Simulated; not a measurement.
# The cost of calculations on C3H8N

C3H8N (SMILES C[CH]CN) has 12 atoms, and is taken here as neutral and with spin multiplicity 2. A run at the r²SCAN-D4/def2-SVP level (96 basis functions) took 1.3 s, on 2 threads of an Intel Xeon 6975P-C (Granite Rapids). Every run below took under ten seconds.

Neighbour distances: C–N 1.48 Å, C–C 1.48 Å, N–H 1.02 Å, C–H 1.08 to 1.10 Å. Single points, computed with an electronic-structure code. Settings: unrestricted. Each run used 2 threads of an Intel Xeon 6975P-C (Granite Rapids).

| Method | Basis | Energy (hartree) | Wall time | Notes |
| --- | --- | --- | --- | --- |
| r²SCAN-D4 | def2-SVP (96 functions) | −173.58322 | 1.3 s | no search from other starts |
| HF | STO-3G (28 functions) | −170.55317 | 0.12 s |  |

No cost ratio is given, since the runs differ in settings.

The r²SCAN-D4/def2-SVP run was launched with `dft run input.yaml --threads 2 --pin off --max-ram 4350MiB --events-out events.jsonl --progress --plain --runs-dir runs`.

Times are wall-clock times, each measured once on a host shared with other jobs, which makes it rough. The program was a development build of December 2026, and later builds may differ in speed. Unless noted, its times include a search for a lower state from other starts. Results belong to these settings; their convergence is not shown here.
